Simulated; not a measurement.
How long does CCSDT(Q) take for Si2NH?

Si2NH has 4 atoms, and is taken here with a charge of +1 and with spin multiplicity 2. A run at the CCSDT(Q)/cc-pVDZ level (55 basis functions) finished in 76 s, on 1 thread of an Arm Neoverse V1. Every run below took under five minutes.

Neighbour distances: Si–N 1.58 to 1.70 Å, Si–H 1.54 Å. Single points, run with an electronic-structure code. Each one ran with 1 thread of an Arm Neoverse V1.

Method          Basis                   Energy (hartree)  Correlation energy (hartree)  Wall time  Notes
LDA             cc-pVDZ (55 functions)  −631.22888        –                             1.3 s      unrestricted
PBE             cc-pVDZ (55 functions)  −633.63708        –                             2.6 s      unrestricted
r²SCAN          cc-pVDZ (55 functions)  −633.90564        –                             4.8 s      unrestricted; also forces
HF              cc-pVDZ (55 functions)  −632.59216        –                             3.2 s      unrestricted
B3LYP           cc-pVDZ (55 functions)  −634.03370        –                             2.3 s      unrestricted
CAM-B3LYP       cc-pVDZ (55 functions)  −633.97609        –                             2.7 s      unrestricted
PBE0            cc-pVDZ (55 functions)  −633.68274        –                             2.8 s      unrestricted; also forces
B2PLYP          cc-pVDZ (55 functions)  −633.70079        –                             3.7 s      11 frozen orbitals; unrestricted
MP2             STO-3G (24 functions)   −625.45124        −0.15723                      0.87 s     11 frozen orbitals; restricted open-shell
RPA@PBE         cc-pVDZ (55 functions)  −633.06879        −0.51058                      3.5 s      11 frozen orbitals; unrestricted
SC-NEVPT2(9,6)  STO-3G (24 functions)   −625.43442        –                             1.1 s      frozen core; restricted open-shell; also forces
CCSD(T)         cc-pVDZ (55 functions)  −632.92571        −0.33355                      18 s       11 frozen orbitals; unrestricted; also forces
CCSDT(Q)        cc-pVDZ (55 functions)  −632.92858        −0.33641                      76 s       11 frozen orbitals; unrestricted

No ratio to PBE/cc-pVDZ is drawn for the higher levels, because of different settings or searches for a lower state. CCSDT(Q)/cc-pVDZ lies 2.87 millihartree below CCSD(T)/cc-pVDZ.

The CCSDT(Q)/cc-pVDZ run was launched with:
    dft run in.yaml --threads 1 --pin off --events-out ev --progress --plain --max-ram 2393MiB

Each time is the wall time of a single run on a host shared with other jobs, which makes it rough. The program was a development build of December 2026, and later builds may differ in speed. Unless noted, its times include a search for a lower state from other starts. Results belong to these settings; their convergence is not shown here.
